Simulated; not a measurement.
# How long does r²SCAN take for TaAl2F?

The system is a crystal of composition TaAl2F. A run at the r²SCAN level (4 atoms, 12×12×12 k mesh) needed 22 s, on 1 thread of an Intel Xeon Platinum 8259CL (Cascade Lake). Every run below took under five minutes.

Cell: 4 atoms, space group R-3m, edges of 8.176 Å, angles of 21.3°, 15.82 Å³ per atom. Single points with forces and stress, computed with an electronic-structure code. Settings: a 12×12×12 k mesh; no spin polarisation. Each run used 1 thread of an Intel Xeon Platinum 8259CL (Cascade Lake).

| Method | Basis | Gap (eV) | Pressure (GPa) | Largest force (eV/Å) | Wall time | Notes |
| --- | --- | --- | --- | --- | --- | --- |
| PBE | PAW, 420 eV | none | 0.0 | 0.000 | 2.3 min | also bands on a path, DOS, Bader charges, populations and fields on a grid |
| r²SCAN | PAW, 500 eV | none | −3.0 | 0.113 | 22 s |  |

No cost ratio is given, since the runs differ in settings.

The r²SCAN run was launched with `dft run input.yaml --threads 1 --pin off --max-ram 2560MiB --backend cpu --events-out ev --progress --plain --runs-dir out`.

Times are wall-clock times, each measured once on a shared host, where other jobs can slow it. The times of the program are those of a development build of December 2026. Results belong to these settings; their convergence is not shown here.
